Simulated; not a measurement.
# What r²SCAN and HSE06 cost for Ba30Al2S32

The system is a supercell of composition Ba30Al2S32. A run at the HSE06 level (64 atoms, 1×1×1 shifted k mesh) needed 57 s, on one NVIDIA GB300 GPU and 8 threads of an Arm Neoverse V2. Every run below took under a minute.

Cell: 64 atoms, edges of 12.664 Å, angles of 90°, 31.74 Å³ per atom. Single points with forces, populations and analysis of states, computed with an electronic-structure code. Settings: a 1×1×1 shifted k mesh; no spin polarisation; symmetry off. Each one ran with one NVIDIA GB300 GPU and 8 threads of an Arm Neoverse V2.

| Method | Basis | Gap (eV) | Largest force (eV/Å) | Wall time |
| --- | --- | --- | --- | --- |
| r²SCAN | PAW, 500 eV | 1.82 | 0.178 | 10 s |
| HSE06 | PAW, 420 eV | 2.30 | 0.161 | 57 s |

No ratio is drawn from the two times, since the runs differ in settings.

The HSE06 run was launched with `dft run in.yaml --threads 8 --pin off --max-ram 118750MiB --runs-dir r --events-out ev --progress --plain --backend cuda --devices 0,`.

Each time is the wall time of a single run on a shared host, where other jobs can slow it. Other jobs may have used the GPU too. The program was a development build of December 2026, and later builds may differ in speed. Gaps lie between the cell's highest filled and lowest empty level on the k mesh. Results belong to these settings; their convergence is not shown here.
